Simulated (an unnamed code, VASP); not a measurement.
# Timings for K2ZrS3: r²SCAN

The system is a crystal of composition K2ZrS3. A relaxation of cell and atoms at the r²SCAN+rVV10 level (6 atoms, 4×4×4 k mesh) took 39 min in VASP, with 1 MPI rank on an AMD EPYC (Zen 3).

Starting cell: 6 atoms, space group R-3m, edges of 5.237 Å, angles of 83°, 23.44 Å³ per atom. Relaxation of cell and atoms, computed with VASP 6.6.1. Settings: plane waves to 550 eV with PAW (K_sv, S, Zr_sv); a 4×4×4 k mesh; no spin polarisation. r²SCAN+rVV10 took 39 min with 1 MPI rank on an AMD EPYC (Zen 3). Result: relaxed volume 23.89 Å³/atom, gap 0.45 eV.

The time of r²SCAN+rVV10 includes a first relaxation with PBE, which took 9.6 min.

Starting cell: 6 atoms, space group R-3m, edges of 6.135 Å, angles of 64.5°, 29.89 Å³ per atom. Relaxation of cell and atoms, computed with the unnamed code. Settings: plane waves to 420 eV with PAW; a 4×4×4 k mesh; no spin polarisation; PBEsol. Result: relaxed volume 23.44 Å³/atom, gap 0.09 eV.

Each step of the r²SCAN+rVV10 run was launched with `mpirun -np 1 vasp_std > vasp.out`.

Each time is the wall time of a single run on a shared host, where other jobs can slow it. The unnamed code was a development build of December 2026. Gaps are read on the k mesh, which can miss the band edges. Results belong to these settings; their convergence is not shown here.
